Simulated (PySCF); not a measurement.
# C6H8NO2 at 2 levels of theory: results, times and hardware

C6H8NO2 (SMILES [H]N=CCC([O-])=CC(C)=O) has 17 atoms, and is taken here with a charge of −1 and with spin multiplicity 1. An NMR calculation at the PBE0/pcSseg-1 level (193 basis functions) took 31 s in PySCF, on 1 thread of an Arm Neoverse V1. Every run below took under a minute.

Neighbour distances include: C–O 1.24 Å, C–N 1.27 Å, C–C 1.39 to 1.58 Å, N–H 1.02 Å. NMR calculations, run with PySCF 2.14.0 (with in-house routines). Settings: pcSseg-1 (193 functions); density fitting. Each one ran with 1 thread of an Arm Neoverse V1.
- PBE: 46 s; mean C shielding 59.9 ppm, mean H shielding 27.53 ppm, HOMO–LUMO gap 2.90 eV
- PBE0 (also field gradients and a triplet excitation): 31 s; mean C shielding 62.2 ppm, mean H shielding 27.60 ppm, HOMO–LUMO gap 4.85 eV

No cost ratio is given, since the runs differ in settings.

Each time is the wall time of a single run on a host shared with other jobs, which makes it rough. The results hold for the settings shown, and need not be converged.
